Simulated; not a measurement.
# C2H6S3 at 11 levels of theory: results, times and hardware

C2H6S3 (SMILES CSSSC) has 11 atoms, and is taken here as neutral and with spin multiplicity 1. A run at the CCSD(T)/def2-TZVPP level (272 basis functions) needed 3.8 min, on 4 threads of an Arm Neoverse V1.

Neighbour distances: S–S 2.04 Å, C–S 1.80 Å, C–H 1.09 Å. Single points, computed with an electronic-structure code. Hardware for each run: 4 threads of an Arm Neoverse V1.

| Method | Basis | Energy (hartree) | Correlation energy (hartree) | HOMO–LUMO gap (eV) | Dipole (D) | Wall time | Notes |
| --- | --- | --- | --- | --- | --- | --- | --- |
| BLYP-D4 | def2-TZVPP (272 functions) | −1274.45642 | – | 3.93 | – | 2.8 s |  |
| revPBE-D4 | def2-TZVPP (272 functions) | −1274.28104 | – | 3.99 | – | 2.8 s |  |
| B97M-V | def2-TZVPP (272 functions) | −1274.18197 | – | 4.54 | – | 13 s |  |
| r²SCAN-D4 | def2-TZVPP (272 functions) | −1274.35809 | – | 4.37 | 3.07 | 6.5 s | also forces |
| BHLYP-D4 | def2-TZVPP (272 functions) | −1274.43311 | – | 8.21 | – | 4.6 s |  |
| HSE06-D4 | def2-TZVPP (272 functions) | −1273.95458 | – | 5.31 | – | 5.0 s |  |
| PBE0-D4 | def2-TZVPP (272 functions) | −1273.98190 | – | 6.08 | – | 4.5 s |  |
| PBE0-DH | def2-TZVPP (272 functions) | −1273.91865 | – | – | – | 7.5 s | 17 frozen orbitals |
| MP2 | def2-QZVPP (504 functions) | −1272.88436 | −0.95345 | – | – | 28 s | 17 frozen orbitals |
| RPA@PBE | def2-TZVPP (272 functions) | −1273.31574 | −1.49081 | – | – | 6.5 s | 17 frozen orbitals |
| CCSD(T) | def2-TZVPP (272 functions) | −1272.88314 | −0.99048 | – | – | 3.8 min | 17 frozen orbitals |

On like hardware and at like settings, PBE0-DH/def2-TZVPP took about 2.7 times as long as BLYP-D4/def2-TZVPP, RPA@PBE/def2-TZVPP about 2.3 times and CCSD(T)/def2-TZVPP about 81 times. No ratio to BLYP-D4/def2-TZVPP is drawn for r²SCAN-D4/def2-TZVPP or MP2/def2-QZVPP, since the runs differ in settings.

The CCSD(T)/def2-TZVPP run was launched with `dft run in.yaml --threads 4 --pin off --events-out ev --progress --plain --max-ram 10444MiB`.

Times are wall-clock times, each measured once on a host shared with other jobs, which makes it rough. The times of the program are those of a development build of December 2026. Unless noted, its times include a search for a lower state from other starts. The results hold for the settings shown, and need not be converged.
